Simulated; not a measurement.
# MgBeH: results and run times by method

MgBeH has 3 atoms, and is taken here as neutral and with spin multiplicity 2. A run at the CCSD(T)/def2-QZVPP level (129 basis functions) took 7.5 s, on 4 threads of an Intel Xeon at 2.6 GHz. Every run below took under ten seconds.

Neighbour distances: Mg–Be 2.58 Å, Mg–H 1.72 Å. The geometry need not be a minimum. Single points, computed with an electronic-structure code.

| Method | Basis | Energy (hartree) | Correlation energy (hartree) | Dipole (D) | Wall time | Hardware | Notes |
| --- | --- | --- | --- | --- | --- | --- | --- |
| BLYP | cc-pVDZ (37 functions) | −215.30848 | – | – | 1.8 s | 1 thread, Arm Neoverse V1 | unrestricted |
| PBE | cc-pVDZ (37 functions) | −215.15084 | – | – | 1.8 s | 1 thread, Arm Neoverse V1 | unrestricted |
| r²SCAN | cc-pVDZ (37 functions) | −215.27295 | – | 0.34 | 4.6 s | 1 thread, Arm Neoverse V1 | unrestricted; also forces |
| HF | cc-pVDZ (37 functions) | −214.74324 | – | – | 0.36 s | 1 thread, Arm Neoverse V1 | unrestricted |
| B3LYP | cc-pVDZ (37 functions) | −215.34305 | – | – | 1.6 s | 1 thread, Arm Neoverse V1 | unrestricted |
| CAM-B3LYP | cc-pVDZ (37 functions) | −215.29497 | – | – | 1.9 s | 1 thread, Arm Neoverse V1 | unrestricted |
| PBE0 | cc-pVDZ (37 functions) | −215.17947 | – | 0.37 | 1.9 s | 1 thread, Arm Neoverse V1 | unrestricted; also forces |
| B2PLYP | cc-pVDZ (37 functions) | −215.17500 | – | – | 1.5 s | 1 thread, Arm Neoverse V1 | 6 frozen orbitals; unrestricted |
| MP2 | cc-pVDZ (37 functions) | −214.79992 | −0.05850 | – | 0.49 s | 1 thread, AMD EPYC 7B13 (Zen 3) | 1 frozen orbital; restricted open-shell; density fitting |
| RPA@PBE | cc-pVDZ (37 functions) | −214.88576 | −0.15287 | – | 3.7 s | 1 thread, Arm Neoverse V1 | 6 frozen orbitals; unrestricted |
| SC-NEVPT2(3,3) | cc-pVDZ (37 functions) | −214.79650 | – | – | 0.78 s | 1 thread, Arm Neoverse V1 | frozen core; restricted open-shell |
| CCSD(T) | cc-pVDZ (37 functions) | −214.82111 | −0.07787 | – | 1.4 s | 1 thread, Arm Neoverse V1 | 6 frozen orbitals; unrestricted; also forces |
| CCSD(T) | def2-QZVPP (129 functions) | −214.84156 | −0.08842 | – | 7.5 s | 4 threads, Intel Xeon at 2.6 GHz | 6 frozen orbitals; unrestricted |
| CCSDT(Q) | cc-pVDZ (37 functions) | −214.82183 | −0.07859 | – | 3.4 s | 1 thread, Arm Neoverse V1 | 6 frozen orbitals; unrestricted |
| full CI | cc-pVDZ (37 functions) | −214.82185 | – | – | 6.0 s | 1 thread, Arm Neoverse V1 | 6 frozen orbitals; restricted open-shell |

No ratio to PBE/cc-pVDZ is drawn for the higher levels, because of different hardware or settings or searches for a lower state. CCSDT(Q)/cc-pVDZ lies 0.72 millihartree below CCSD(T)/cc-pVDZ.

The CCSD(T)/def2-QZVPP run was launched with `dft run in.yaml --threads 4 --pin off --events-out ev --progress --plain --max-ram 9574MiB`.

Each time is the wall time of a single run on a host shared with other jobs, which makes it rough. The times of the program are those of a development build of December 2026. Unless noted, its times include a search for a lower state from other starts. Results belong to these settings; their convergence is not shown here.
